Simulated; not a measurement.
# GaSi2HCl at 4 levels of theory: results, times and hardware

GaSi2HCl (SMILES [Cl][Ga]1[Si-]=[SiH]1) has 5 atoms, and is taken here with a charge of −1 and with spin multiplicity 1. A run at the CCSD(T)/def2-SVPD level (121 basis functions) finished in 15 s, on 2 threads of an Arm Neoverse V2.

Neighbour distances: Ga–Cl 2.25 Å, Ga–Si 2.30 to 2.37 Å, Si–Si 2.30 Å, Si–H 1.53 Å. Single points, computed with an electronic-structure code. Hardware for each run: 2 threads of an Arm Neoverse V2.

| Method | Basis | Energy (hartree) | Correlation energy (hartree) | HOMO–LUMO gap (eV) | Wall time | Notes |
| --- | --- | --- | --- | --- | --- | --- |
| PBE0 | def2-TZVPD (195 functions) | −2964.09720 | – | 3.36 | 9.3 s | also forces |
| MP2 | def2-TZVPPD (218 functions) | −2961.90540 | −0.65377 | – | 9.6 s | 24 frozen orbitals |
| CCSD(T) | def2-SVPD (121 functions) | −2961.26946 | −0.61167 | – | 15 s | 24 frozen orbitals |

No ratio to PBE0/def2-TZVPD is drawn for MP2/def2-TZVPPD or CCSD(T)/def2-SVPD, since the runs differ in settings.

Another geometry was used too. Neighbour distances: Ga–Cl 2.32 Å, Ga–Si 2.49 to 2.62 Å, Si–Si 2.24 Å, Si–H 1.55 Å. Single point, run with an electronic-structure code. Settings: def2-SVPD (121 functions); no search from other starts. r²SCAN-D4 took 3.3 s on 2 threads of an Arm Neoverse V2. Result: energy −2964.04411 hartree, HOMO–LUMO gap 0.79 eV.

The CCSD(T)/def2-SVPD run was launched with `dft run input.yaml --threads 2 --pin off --max-ram 4350MiB --events-out events.jsonl --progress --plain --runs-dir runs`.

Times are wall-clock times, each measured once on a host shared with other jobs, which makes it rough. The times of the program are those of a development build of December 2026. Unless noted, its times include a search for a lower state from other starts. Results belong to these settings; their convergence is not shown here.
